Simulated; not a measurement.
# How long does CCSD(T) take for C4H3?

C4H3 has 7 atoms, and is taken here as neutral and with spin multiplicity 2. A run at the CCSD(T)/def2-TZVPP level (166 basis functions) needed 55 s, on 2 threads of an Intel Xeon Platinum 8259CL (Cascade Lake). Every run below took under a minute.

Neighbour distances: C–C 1.20 to 1.42 Å, C–H 1.06 to 1.09 Å. Single points, computed with an electronic-structure code. Settings: def2-TZVPP (166 functions); unrestricted. Each run used 2 threads of an Intel Xeon Platinum 8259CL (Cascade Lake).

| Method | Energy (hartree) | Correlation energy (hartree) | Wall time | Notes |
| --- | --- | --- | --- | --- |
| PBE-D4 | −153.90244 | – | 3.0 s |  |
| r²SCAN-D4 | −154.01189 | – | 7.5 s |  |
| B3LYP-D4 | −154.11785 | – | 5.5 s |  |
| PBE0-D4 | −153.91218 | – | 6.5 s |  |
| ωB97M-V | −154.03640 | – | 12 s |  |
| CCSD(T) | −153.75592 | −0.62953 | 55 s | 4 frozen orbitals |

No ratio to PBE-D4 is drawn for the higher levels, because of different settings or searches for a lower state. ⟨S²⟩ of the unrestricted determinant reaches 1.17, against 0.75 for a pure spin state. The T1 diagnostic reaches 0.048, so coupled cluster is less dependable here than usual.

The CCSD(T) run was launched with `dft run in.yaml --threads 2 --pin off --events-out ev --progress --plain --max-ram 4352MiB`.

Times are wall-clock times, each measured once on a host shared with other jobs, which makes it rough. The program was a development build of December 2026, and later builds may differ in speed. Unless noted, its times include a search for a lower state from other starts. Results belong to these settings; their convergence is not shown here.
